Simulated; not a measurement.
# CH6CuSbSi: results and run times by method

CH6CuSbSi (SMILES [CH3][SbH][SiH+][CuH-]) has 10 atoms, and is taken here as neutral and with spin multiplicity 1. A run at the r²SCAN-D4/def2-SVP level (119 basis functions) took 4.5 s, on 2 threads of an Intel Xeon at 2.5 GHz (Skylake/Cascade Lake). Every run below took under a minute.

Neighbour distances include: Si–Sb 2.64 Å, C–Sb 2.16 Å, Cu–Si 2.26 Å, Sb–H 1.71 Å. Single points, run with an electronic-structure code. Each one ran with 2 threads of an Intel Xeon at 2.5 GHz (Skylake/Cascade Lake).
- r²SCAN-D4 (def2-SVP, 119 functions; no search from other starts; core potential): 4.5 s; energy −2211.58097 hartree
- HF (STO-3G, 65 functions): 11 s; energy −8198.14983 hartree

No cost ratio is given, since the runs differ in settings.

The r²SCAN-D4/def2-SVP run was launched with `dft run input.yaml --threads 2 --pin off --max-ram 4350MiB --events-out events.jsonl --progress --plain --runs-dir runs`.

Times are wall-clock times, each measured once on a host shared with other jobs, which makes it rough. The times of the program are those of a development build of December 2026. Unless noted, its times include a search for a lower state from other starts. The results hold for the settings shown, and need not be converged.
